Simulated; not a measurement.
C5H5ClN2S: results and run times by method

C5H5ClN2S (SMILES C=C(Cl)Cc1ncns1) has 14 atoms, and is taken here as neutral and with spin multiplicity 3, which need not be its ground state. A run at the PBE0/def2-SVPD level (234 basis functions) needed 7.2 s, on 4 threads of an AMD EPYC 9R45 (Zen 5). Every run below took under ten seconds.

Neighbour distances include: C–Cl 1.75 Å, N–S 1.67 Å, C–S 1.75 Å, C–N 1.31 to 1.37 Å. Single point, computed with an electronic-structure code. Settings: def2-SVPD (234 functions); unrestricted. PBE0 took 7.2 s on 4 threads of an AMD EPYC 9R45 (Zen 5). Result: energy −1160.16051 hartree.

Another geometry was used too. Neighbour distances include: C–Cl 1.73 Å, N–S 1.63 Å, C–S 1.75 Å, C–N 1.29 to 1.34 Å. Single point, computed with an electronic-structure code. Settings: def2-SVP (159 functions); unrestricted; no search from other starts. r²SCAN-D4 took 1.8 s on 4 threads of an AMD EPYC 9R45 (Zen 5). Result: energy −1160.54150 hartree.

The PBE0/def2-SVPD run was launched with:
    dft run input.yaml --threads 4 --pin off --max-ram 7830MiB --events-out events.jsonl --progress --plain --runs-dir runs

Times are wall-clock times, each measured once on a host shared with other jobs, which makes it rough. The times of the program are those of a development build of December 2026. Unless noted, its times include a search for a lower state from other starts. The results hold for the settings shown, and need not be converged.
